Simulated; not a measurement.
# How long does r²SCAN take for CH3AlBrCl?

CH3AlBrCl (SMILES [Cl][AlH-]1[CH2][Br+]1) has 7 atoms, and is taken here as neutral and with spin multiplicity 3, which need not be its ground state. A run at the r²SCAN-D4/def2-SVP level (97 basis functions) finished in 12 s, on 2 threads of an AMD EPYC (Zen 3). Every run below took under a minute.

Neighbour distances include: Al–Br 2.51 Å, C–Br 2.03 Å, Al–Cl 2.02 Å, Al–C 2.01 Å. Single point, computed with an electronic-structure code. Settings: def2-SVP (97 functions); unrestricted; no search from other starts. r²SCAN-D4 took 12 s on 2 threads of an AMD EPYC (Zen 3). Result: energy −3315.94337 hartree.

Another geometry was used too. Neighbour distances include: Al–Br 2.63 Å, C–Br 2.01 Å, Al–Cl 2.10 Å, Al–C 1.95 Å. Single point, run with an electronic-structure code. Settings: cc-pVDZ (92 functions); restricted open-shell. SVWN5 took 7.0 s on 2 threads of an Arm Neoverse V1. Result: energy −3310.10133 hartree.

The r²SCAN-D4/def2-SVP run was launched with `dft run input.yaml --threads 2 --pin off --max-ram 4350MiB --events-out events.jsonl --progress --plain --runs-dir runs`.

Times are wall-clock times, each measured once on a shared host, where other jobs can slow it. The times of the program are those of a development build of December 2026. Unless noted, its times include a search for a lower state from other starts. The results hold for the settings shown, and need not be converged.
